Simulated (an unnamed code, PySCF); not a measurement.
# The cost of calculations on C3H8AlN

C3H8AlN (SMILES C=[CH][AlH][NH]C) has 13 atoms, and is taken here as neutral and with spin multiplicity 1. A run at the MP2/def2-TZVPP level (278 basis functions) needed 7.8 s in the unnamed code, on 2 threads of an Intel Xeon at 2.7 GHz.

Neighbour distances include: Al–N 1.78 Å, Al–C 1.95 Å, C–N 1.44 Å, C–C 1.34 Å. NMR calculations, computed with PySCF 2.14.0 (with in-house routines). Settings: pcSseg-2 (299 functions); density fitting. Each one ran with 1 thread of an Arm Neoverse V1.

| Method | Mean C shielding (ppm) | Mean H shielding (ppm) | HOMO–LUMO gap (eV) |
| --- | --- | --- | --- |
| B97-D | 69.3 | 26.97 | 3.79 |
| PBE | 65.7 | 26.64 | 3.69 |
| B3LYP | 65.2 | 27.01 | 5.39 |
| PBE0 | 69.9 | 26.84 | 5.80 |
| ωB97X-D | 69.7 | 27.01 | 9.36 |

Another geometry was used too. Neighbour distances include: Al–N 1.78 Å, Al–C 1.95 Å, C–N 1.45 Å, C–C 1.35 Å. Single points, computed with the unnamed code. Each one ran with 2 threads of an Intel Xeon at 2.7 GHz.

| Method | Basis | Energy (hartree) | Correlation energy (hartree) | Wall time | Notes |
| --- | --- | --- | --- | --- | --- |
| MP2 | def2-TZVPP (278 functions) | −415.49852 | −0.79187 | 7.8 s | 9 frozen orbitals |
| CCSD(T) | def2-SVP (114 functions) | −415.15137 | −0.72443 | 9.9 s | 9 frozen orbitals |

No ratio is drawn from the two times, since the runs differ in settings.

Another geometry was used too. Neighbour distances include: Al–N 1.79 Å, Al–C 1.98 Å, C–N 1.46 Å, C–C 1.33 Å. Single point, run with the unnamed code. Settings: def2-SVP (114 functions); no search from other starts. r²SCAN-D4 took 2.9 s on 2 threads of an Intel Xeon at 2.7 GHz. Result: energy −415.96345 hartree.

The MP2/def2-TZVPP run was launched with `dft run input.yaml --threads 2 --pin off --max-ram 4350MiB --events-out events.jsonl --progress --plain --runs-dir runs`.

Each time is the wall time of a single run on a shared host, where other jobs can slow it. The unnamed code was a development build of December 2026, and later builds may differ in speed. Unless noted, its times include a search for a lower state from other starts. Results belong to these settings; their convergence is not shown here.
